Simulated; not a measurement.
# MgNH2S: results and run times by method

MgNH2S (SMILES [NH2][Mg][S-]) has 5 atoms, and is taken here with a charge of −1 and with spin multiplicity 1. A run at the CCSD(T)/def2-TZVPPD level (157 basis functions) finished in 34 s, on 2 threads of an Arm Neoverse V2. Every run below took under a minute.

Neighbour distances: Mg–S 2.20 Å, Mg–N 1.94 Å, N–H 1.01 Å. Single points, run with an electronic-structure code. Settings: def2-TZVPPD (157 functions). Each run used 2 threads of an Arm Neoverse V2.
- PBE-D4: 1.5 s; energy −654.01096 hartree
- r²SCAN-D4: 3.9 s; energy −654.28656 hartree
- B3LYP-D4: 2.4 s; energy −654.41912 hartree
- PBE0-D4: 2.3 s; energy −654.06018 hartree, HOMO–LUMO gap 3.46 eV
- ωB97M-V: 8.5 s; energy −654.31511 hartree
- CCSD(T) (7 frozen orbitals): 34 s; energy −653.53402 hartree, correlation energy −0.66016 hartree

With matching settings and hardware, r²SCAN-D4 took about 2.6 times as long as PBE-D4, ωB97M-V about 5.7 times and CCSD(T) about 22 times.

The CCSD(T) run was launched with `dft run in.yaml --threads 2 --pin off --events-out ev --progress --plain --max-ram 4352MiB`.

Times are wall-clock times, each measured once on a shared host, where other jobs can slow it. The times of the program are those of a development build of December 2026. Unless noted, its times include a search for a lower state from other starts. The results hold for the settings shown, and need not be converged.
